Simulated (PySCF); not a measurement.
C5H8O2Si: results and run times by method

C5H8O2Si (SMILES C#C[SiH]1OCCCO1) has 16 atoms, and is taken here as neutral and with spin multiplicity 1. An NMR calculation at the PBE0/6-31G* level (132 basis functions) took 20 s in PySCF, on 1 thread of an Intel Xeon Platinum 8259CL (Cascade Lake). Every run below took under a minute.

Neighbour distances include: Si–O 1.63 Å, Si–C 1.86 Å, C–O 1.40 Å, C–C 1.20 to 1.53 Å. NMR calculations, computed with PySCF 2.14.0 (with in-house routines). Settings: density fitting. Each one ran with 1 thread of an Intel Xeon Platinum 8259CL (Cascade Lake).

Method   Basis                    Mean C shielding (ppm)  Mean H shielding (ppm)  HOMO–LUMO gap (eV)  Wall time
LC-ωPBE  pcSseg-0 (92 functions)  127.5                   29.72                   13.29               22 s
PBE0     6-31G* (132 functions)   131.8                   28.91                   8.15                20 s

No ratio is drawn from the two times, since the runs differ in settings.

Times are wall-clock times, each measured once on a shared host, where other jobs can slow it. The results hold for the settings shown, and need not be converged.
